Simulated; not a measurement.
# How long does RPA@PBE take for Mg2Zn2?

Mg2Zn2 has 4 atoms, and is taken here as neutral and with spin multiplicity 5, which need not be its ground state. A run at the RPA@PBE/def2-TZVP level (160 basis functions) took 14 s, on 2 threads of an Arm Neoverse V1, building on an earlier run. Every run below took under five minutes.

Neighbour distances: Zn–Zn 2.63 Å, Mg–Zn 2.53 to 2.70 Å, Mg–Mg 3.29 Å. Single points, run with an electronic-structure code. Settings: def2-TZVP (160 functions); unrestricted; no search from other starts; started from an earlier run. Each run used 2 threads of an Arm Neoverse V1.

| Method | Energy (hartree) | Correlation energy (hartree) | Wall time | Notes |
| --- | --- | --- | --- | --- |
| PBE | −3958.08089 | – | 8.5 s |  |
| B97M-V | −3958.04162 | – | 30 s |  |
| r²SCAN | −3958.77738 | – | 22 s |  |
| HF | −3954.73360 | – | 13 s |  |
| HSE06 | −3958.13256 | – | 16 s |  |
| PBE0 | −3958.14535 | – | 17 s |  |
| ωB97M-V | −3958.60717 | – | 59 s |  |
| RPA@PBE | −3956.27452 | −1.63080 | 14 s | 20 frozen orbitals |

No ratio to PBE is drawn for the higher levels, because of a start from an earlier run.

The RPA@PBE run was launched with `dft run in.yaml --threads 2 --pin off --events-out ev --progress --plain --max-ram 4352MiB`.

Each time is the wall time of a single run on a host shared with other jobs, which makes it rough. The program was a development build of December 2026, and later builds may differ in speed. The results hold for the settings shown, and need not be converged.
